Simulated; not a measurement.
# C4H5N3S at 3 levels of theory: results, times and hardware

C4H5N3S (SMILES N=CCc1ncsn1) has 13 atoms, and is taken here as neutral and with spin multiplicity 1. A run at the CCSD(T)/def2-SVP level (141 basis functions) needed 28 s, on 4 threads of an Arm Neoverse V2. Every run below took under a minute.

Neighbour distances include: N–S 1.68 Å, C–S 1.74 Å, C–N 1.27 to 1.38 Å, C–C 1.50 to 1.53 Å. Single points, run with an electronic-structure code. Each one ran with 4 threads of an Arm Neoverse V2.
- MP2 (def2-TZVPP, 329 functions; 12 frozen orbitals): 9.6 s; energy −716.76273 hartree, correlation energy −1.41285 hartree
- CCSD(T) (def2-SVP, 141 functions; 12 frozen orbitals): 28 s; energy −716.08339 hartree, correlation energy −1.24321 hartree

No cost ratio is given, since the runs differ in settings.

Another geometry was used too. Neighbour distances include: N–S 1.63 Å, C–S 1.73 Å, C–N 1.25 to 1.35 Å, C–C 1.49 to 1.51 Å. Single point, run with an electronic-structure code. Settings: def2-SVP (141 functions); no search from other starts. r²SCAN-D4 took 1.7 s on 4 threads of an Arm Neoverse V2. Result: energy −717.28093 hartree.

The CCSD(T)/def2-SVP run was launched with `dft run input.yaml --threads 4 --pin off --max-ram 7830MiB --events-out events.jsonl --progress --plain --runs-dir runs`.

Times are wall-clock times, each measured once on a shared host, where other jobs can slow it. The program was a development build of December 2026, and later builds may differ in speed. Unless noted, its times include a search for a lower state from other starts. Results belong to these settings; their convergence is not shown here.
